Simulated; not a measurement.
# How long does MP2 take for C3H2NaO?

C3H2NaO has 7 atoms, and is taken here as neutral and with spin multiplicity 2. A run at the MP2/def2-TZVPP level (184 basis functions) took 9.9 s, on 2 threads of an Intel Xeon at 2.5 GHz (Skylake/Cascade Lake). Every run below took under a minute.

Neighbour distances include: Na–O 2.26 Å, Na–C 2.29 to 2.65 Å, C–O 1.24 Å, C–C 1.27 to 1.38 Å. Single points, computed with an electronic-structure code. Settings: unrestricted. Each one ran with 2 threads of an Intel Xeon at 2.5 GHz (Skylake/Cascade Lake).

| Method | Basis | Energy (hartree) | Correlation energy (hartree) | Dipole (D) | Wall time | Notes |
| --- | --- | --- | --- | --- | --- | --- |
| PBE0 | def2-TZVPD (204 functions) | −352.72172 | – | 7.76 | 19 s | also forces |
| MP2 | def2-TZVPP (184 functions) | −352.33980 | −0.84707 | – | 9.9 s | 5 frozen orbitals |
| CCSD(T) | def2-SVP (81 functions) | −351.81375 | −0.60099 | – | 29 s | 5 frozen orbitals |

No ratio to PBE0/def2-TZVPD is drawn for MP2/def2-TZVPP or CCSD(T)/def2-SVP, since the runs differ in settings.

Another geometry was used too. Neighbour distances include: Na–O 2.00 Å, Na–C 2.39 to 2.96 Å, C–O 1.22 Å, C–C 1.26 to 1.35 Å. Single point, run with an electronic-structure code. Settings: def2-SVP (81 functions); unrestricted; no search from other starts. r²SCAN-D4 took 4.5 s on 2 threads of an Intel Xeon at 2.5 GHz (Skylake/Cascade Lake). Result: energy −352.62660 hartree.

The MP2/def2-TZVPP run was launched with `dft run input.yaml --threads 2 --pin off --max-ram 4350MiB --events-out events.jsonl --progress --plain --runs-dir runs`.

Each time is the wall time of a single run on a host shared with other jobs, which makes it rough. The times of the program are those of a development build of December 2026. Unless noted, its times include a search for a lower state from other starts. Results belong to these settings; their convergence is not shown here.
